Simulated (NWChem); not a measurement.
Timings for C2H5N2: PBE, M06-2X and more

C2H5N2 (SMILES [N]=CCN) has 9 atoms, and is taken here as neutral and with spin multiplicity 2. A run at the M06-2X/pcseg-2 level (190 basis functions) finished in 5.2 min in NWChem, on 1 thread of an Intel Xeon Platinum 8488C (Sapphire Rapids). Every run below took under ten minutes.

Neighbour distances: C–N 1.21 to 1.42 Å, C–C 1.56 Å, N–H 1.01 Å, C–H 1.09 to 1.10 Å. Single points with forces, computed with NWChem 7.3.0. Settings: unrestricted. Hardware for each run: 1 thread of an Intel Xeon Platinum 8488C (Sapphire Rapids).

Method  Basis                    Energy (hartree)  Dipole (D)  Wall time
PBE     cc-pVDZ (81 functions)   −188.41367        3.00        1.8 min
HF      3-21G (46 functions)     −186.43412        2.52        3.3 s
B3LYP   6-31G* (66 functions)    −188.63632        2.84        57 s
M06-2X  pcseg-2 (190 functions)  −188.63273        2.79        5.2 min

No ratio to PBE/cc-pVDZ is drawn for B3LYP/6-31G* or M06-2X/pcseg-2, since the runs differ in settings. ⟨S²⟩ of the unrestricted determinant reaches 0.93, against 0.75 for a pure spin state.

The M06-2X/pcseg-2 run was launched with:
    python run.py

Each time is the wall time of a single run on a host shared with other jobs, which makes it rough. Results belong to these settings; their convergence is not shown here.
